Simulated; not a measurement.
# CH3AlFGa at 2 levels of theory: results, times and hardware

CH3AlFGa has 7 atoms, and is taken here as neutral and with spin multiplicity 1. A run at the r²SCAN-D4/def2-SVP level (93 basis functions) finished in 1.8 s, on 2 threads of an Arm Neoverse V1.

Neighbour distances include: Ga–Al 2.67 Å, Ga–F 2.21 Å, Al–F 1.91 Å, Al–C 2.02 Å. Single points, computed with an electronic-structure code. Hardware for each run: 2 threads of an Arm Neoverse V1.
- r²SCAN-D4 (def2-SVP, 93 functions; no search from other starts): 1.8 s; energy −2306.55052 hartree
- HF (STO-3G, 40 functions): 0.89 s; energy −2277.01848 hartree

No cost ratio is given, since the runs differ in settings.

The r²SCAN-D4/def2-SVP run was launched with `dft run input.yaml --threads 2 --pin off --max-ram 4350MiB --events-out events.jsonl --progress --plain --runs-dir runs`.

Each time is the wall time of a single run on a host shared with other jobs, which makes it rough. The times of the program are those of a development build of December 2026. Unless noted, its times include a search for a lower state from other starts. The results hold for the settings shown, and need not be converged.
